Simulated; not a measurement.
# Timings for AlSi2H7O: PBE, CCSD(T) and more

AlSi2H7O (SMILES [AlH2][SiH2]O[SiH3]) has 11 atoms, and is taken here as neutral and with spin multiplicity 1. A run at the CCSD(T)/def2-TZVPP level (255 basis functions) finished in 80 s, on 4 threads of an Arm Neoverse V1.

Neighbour distances: Al–Si 2.46 Å, Si–O 1.64 to 1.65 Å, Si–H 1.48 to 1.50 Å, Al–H 1.59 Å. Single points, computed with an electronic-structure code. Each run used 4 threads of an Arm Neoverse V1.

| Method | Basis | Energy (hartree) | Correlation energy (hartree) | HOMO–LUMO gap (eV) | Dipole (D) | Wall time | Notes |
| --- | --- | --- | --- | --- | --- | --- | --- |
| PBE-D4 | def2-TZVPP (255 functions) | −900.42510 | – | 3.39 | 0.15 | 2.4 s | also forces |
| r²SCAN-D4 | def2-TZVPP (255 functions) | −900.83531 | – | 3.90 | 0.15 | 4.5 s | also forces |
| B3LYP-D4 | def2-TZVPP (255 functions) | −901.04654 | – | 4.89 | 0.17 | 4.3 s | also forces |
| PBE0-D4 | def2-TZVPP (255 functions) | −900.51399 | – | 5.27 | – | 2.8 s |  |
| ωB97X-V | def2-TZVPP (255 functions) | −900.80172 | – | 9.44 | – | 8.0 s |  |
| B2PLYP | def2-TZVPP (255 functions) | −900.54560 | – | – | – | 4.9 s | 16 frozen orbitals |
| MP2 | def2-QZVPP (477 functions) | −899.49010 | −0.60593 | – | – | 18 s | 16 frozen orbitals |
| CCSD(T) | def2-TZVPP (255 functions) | −899.49478 | −0.64048 | – | – | 80 s | 16 frozen orbitals |

At the same numerical settings on the same kind of machine, r²SCAN-D4/def2-TZVPP took about 1.9 times as long as PBE-D4/def2-TZVPP, and B3LYP-D4/def2-TZVPP about 1.8 times. No ratio to PBE-D4/def2-TZVPP is drawn for the other higher levels, since the runs differ in settings.

The CCSD(T)/def2-TZVPP run was launched with `dft run in.yaml --threads 4 --pin off --events-out ev --progress --plain --max-ram 10444MiB`.

Times are wall-clock times, each measured once on a host shared with other jobs, which makes it rough. The times of the program are those of a development build of December 2026. Unless noted, its times include a search for a lower state from other starts. Results belong to these settings; their convergence is not shown here.
